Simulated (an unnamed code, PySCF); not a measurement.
# C7H9: results and run times by method

C7H9 (SMILES CC1=CC=CC[CH+]1) has 16 atoms, and is taken here with a charge of +1 and with spin multiplicity 1. A run at the CCSD(T)/def2-SVP level (143 basis functions) needed 24 s in the unnamed code, on 4 threads of an Arm Neoverse V1.

Neighbour distances: C–C 1.38 to 1.50 Å, C–H 1.10 to 1.12 Å. Single points, computed with the unnamed code. Each one ran with 4 threads of an Arm Neoverse V1.

| Method | Basis | Energy (hartree) | Correlation energy (hartree) | Wall time | Notes |
| --- | --- | --- | --- | --- | --- |
| MP2 | def2-TZVPP (343 functions) | −271.24743 | −1.10605 | 9.0 s | 7 frozen orbitals |
| CCSD(T) | def2-SVP (143 functions) | −270.86627 | −1.01708 | 24 s | 7 frozen orbitals |

No cost ratio is given, since the runs differ in settings.

Another geometry was used too. Neighbour distances: C–C 1.37 to 1.50 Å, C–H 1.09 to 1.12 Å. NMR calculation, computed with PySCF 2.14.0 (with in-house routines). Settings: pcSseg-1 (164 functions); density fitting; PBE0. Result: mean C shielding 50.0 ppm, mean H shielding 25.09 ppm, HOMO–LUMO gap 4.43 eV.

Another geometry was used too. Neighbour distances: C–C 1.37 to 1.49 Å, C–H 1.08 to 1.10 Å. Single point, run with the unnamed code. Settings: def2-SVP (143 functions); no search from other starts. r²SCAN-D4 took 1.9 s on 4 threads of an Arm Neoverse V1. Result: energy −271.50528 hartree.

The CCSD(T)/def2-SVP run was launched with `dft run input.yaml --threads 4 --pin off --max-ram 7830MiB --events-out events.jsonl --progress --plain --runs-dir runs`.

Times are wall-clock times, each measured once on a host shared with other jobs, which makes it rough. The unnamed code was a development build of December 2026, and later builds may differ in speed. Unless noted, its times include a search for a lower state from other starts. Results belong to these settings; their convergence is not shown here.
